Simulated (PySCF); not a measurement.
What PBE and PBE0 cost for C5H9F3Ge

C5H9F3Ge (SMILES F[C](F)(F)[GeH2][CH]1CCC1) has 18 atoms, and is taken here as neutral and with spin multiplicity 1. An NMR calculation at the PBE0/pcSseg-1 level (222 basis functions) finished in 47 s in PySCF, on 1 thread of an Arm Neoverse V1. Every run below took under a minute.

Neighbour distances include: Ge–C 1.95 to 2.00 Å, C–F 1.34 Å, C–C 1.54 to 1.55 Å, Ge–H 1.54 Å. NMR calculations, computed with PySCF 2.14.0 (with in-house routines). Settings: pcSseg-1 (222 functions); density fitting. Each one ran with 1 thread of an Arm Neoverse V1.

Method  Mean C shielding (ppm)  Mean H shielding (ppm)  HOMO–LUMO gap (eV)  Wall time  Notes
PBE     131.1                   28.51                   6.88                57 s
PBE0    138.5                   28.60                   9.00                47 s       continuum solvent, chloroform; also field gradients

No ratio is drawn from the two times, since the runs differ in settings.

Times are wall-clock times, each measured once on a host shared with other jobs, which makes it rough. Results belong to these settings; their convergence is not shown here.
